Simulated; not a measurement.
# How long does RPA@PBE take for Pd4?

Pd4 has 4 atoms, and is taken here with a charge of −1 and with spin multiplicity 4, which need not be its ground state. A run at the RPA@PBE/def2-TZVPD level (160 basis functions) finished in 15 s, on 4 threads of an Arm Neoverse V2, building on an earlier run. Every run below took under five minutes.

Neighbour distances: Pd–Pd 2.52 to 2.69 Å. Single points, computed with an electronic-structure code. Settings: unrestricted; no search from other starts. Each run used 4 threads of an Arm Neoverse V2.

| Method | Basis | Energy (hartree) | Correlation energy (hartree) | Wall time | Notes |
| --- | --- | --- | --- | --- | --- |
| BLYP-D4 | def2-TZVPD (160 functions) | −511.65210 | – | 16 s | core potential; started from an earlier run |
| PBE-D4 | def2-TZVPD (160 functions) | −511.83425 | – | 15 s | core potential; started from an earlier run |
| B97M-V | def2-TZVPD (160 functions) | −511.68130 | – | 87 s | core potential; started from an earlier run |
| r²SCAN-D4 | def2-TZVPD (160 functions) | −511.90315 | – | 48 s | core potential; started from an earlier run |
| HF | STO-3G (108 functions) | −19557.38948 | – | 50 s |  |
| BHLYP-D4 | def2-TZVPD (160 functions) | −511.21679 | – | 86 s | core potential; started from an earlier run |
| LC-ωPBE | def2-TZVPD (160 functions) | −511.69909 | – | 28 s | core potential; started from an earlier run |
| PBE0-D4 | def2-TZVPD (160 functions) | −511.65970 | – | 24 s | core potential; started from an earlier run |
| B2PLYP | def2-TZVPD (160 functions) | −511.10351 | – | 1.7 min | no frozen orbitals; core potential; started from an earlier run |
| MP2 | def2-TZVPD (160 functions) | −510.11656 | −1.95592 | 18 s | no frozen orbitals; core potential; started from an earlier run |
| RPA@PBE | def2-TZVPD (160 functions) | −510.68816 | −2.73005 | 15 s | no frozen orbitals; core potential; started from an earlier run |

No ratio to PBE-D4/def2-TZVPD is drawn for the higher levels, because of a start from an earlier run. The highest filled level lies above zero in at least one run, where the extra charge is then held only by the finite basis. ⟨S²⟩ of the unrestricted determinant reaches 8.09, against 3.75 for a pure spin state.

The RPA@PBE/def2-TZVPD run was launched with `dft run in.yaml --threads 4 --pin off --events-out ev --progress --plain --max-ram 3916MiB`.

Times are wall-clock times, each measured once on a host shared with other jobs, which makes it rough. The program was a development build of December 2026, and later builds may differ in speed. Results belong to these settings; their convergence is not shown here.
